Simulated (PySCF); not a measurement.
# How long does BHandHLYP take for C7H8FN?

C7H8FN (SMILES N#CC1C(F)CC2CC21) has 17 atoms, and is taken here as neutral and with spin multiplicity 1. An NMR calculation at the BHandHLYP/pcSseg-1 level (193 basis functions) took 33 s in PySCF, on 1 thread of an Intel Xeon at 2.7 GHz. Every run below took under a minute.

Neighbour distances: C–F 1.38 Å, C–N 1.16 Å, C–C 1.46 to 1.55 Å, C–H 1.09 to 1.10 Å. NMR calculations, computed with PySCF 2.14.0 (with in-house routines). Settings: pcSseg-1 (193 functions); density fitting. Each one ran with 1 thread of an Intel Xeon at 2.7 GHz.
- BHandHLYP: 33 s; mean C shielding 136.0 ppm, mean H shielding 29.57 ppm, HOMO–LUMO gap 10.99 eV
- WP04 (continuum solvent, chloroform): 47 s; mean C shielding 121.0 ppm, mean H shielding 29.45 ppm, HOMO–LUMO gap 7.80 eV

No ratio is drawn from the two times, since the runs differ in settings.

Each time is the wall time of a single run on a host shared with other jobs, which makes it rough. The results hold for the settings shown, and need not be converged.
